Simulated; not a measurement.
Timings for C2H3CuO: PBE, PBE0 and more

C2H3CuO has 7 atoms, and is taken here with a charge of +1 and with spin multiplicity 2. A run at the PBE0-D4/def2-TZVP level (156 basis functions) finished in 2.7 s, on 4 threads of an Arm Neoverse V1, building on an earlier run. Every run below took under ten seconds.

Neighbour distances: Cu–C 1.82 to 1.92 Å, C–O 1.15 Å, C–H 1.11 Å. Single points, run with an electronic-structure code. Settings: def2-TZVP (156 functions); unrestricted; no search from other starts; started from an earlier run. Hardware for each run: 4 threads of an Arm Neoverse V1.

Method     Energy (hartree)  Wall time
PBE-D4     −1793.09415       2.0 s
r²SCAN-D4  −1793.41870       4.2 s
PBE0-D4    −1793.08513       2.7 s

No ratio to PBE-D4 is drawn for r²SCAN-D4 or PBE0-D4, because of a start from an earlier run.

The PBE0-D4 run was launched with:
    dft run in.yaml --threads 4 --pin off --events-out ev --progress --plain --max-ram 3916MiB

Times are wall-clock times, each measured once on a host shared with other jobs, which makes it rough. The program was a development build of December 2026, and later builds may differ in speed. The results hold for the settings shown, and need not be converged.
